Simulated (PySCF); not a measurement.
Timings for C2H2F3OSe: OLYP, B3LYP and more

C2H2F3OSe (SMILES FC(F)(F)OC[Se-]) has 9 atoms, and is taken here with a charge of −1 and with spin multiplicity 1. An NMR calculation at the B3LYP/def2-TZVP level (246 basis functions) needed 49 s in PySCF, on 1 thread of an Arm Neoverse N1. Every run below took under a minute.

Neighbour distances: C–Se 1.92 Å, C–F 1.33 to 1.36 Å, C–O 1.30 to 1.44 Å, C–H 1.09 Å. NMR calculations, run with PySCF 2.14.0 (with in-house routines). Settings: density fitting. Each one ran with 1 thread of an Arm Neoverse N1.

Method  Basis                      Mean C shielding (ppm)  Mean H shielding (ppm)  HOMO–LUMO gap (eV)  Wall time  Notes
OLYP    pcSseg-1 (153 functions)   76.8                    24.87                   3.65                32 s
B3LYP   def2-TZVP (246 functions)  78.9                    26.02                   6.15                49 s       continuum solvent, acetone
PBE0    pcSseg-1 (153 functions)   81.3                    25.38                   5.80                30 s       also field gradients

No ratio to OLYP/pcSseg-1 is drawn for B3LYP/def2-TZVP or PBE0/pcSseg-1, since the runs differ in settings.

Each time is the wall time of a single run on a host shared with other jobs, which makes it rough. Results belong to these settings; their convergence is not shown here.
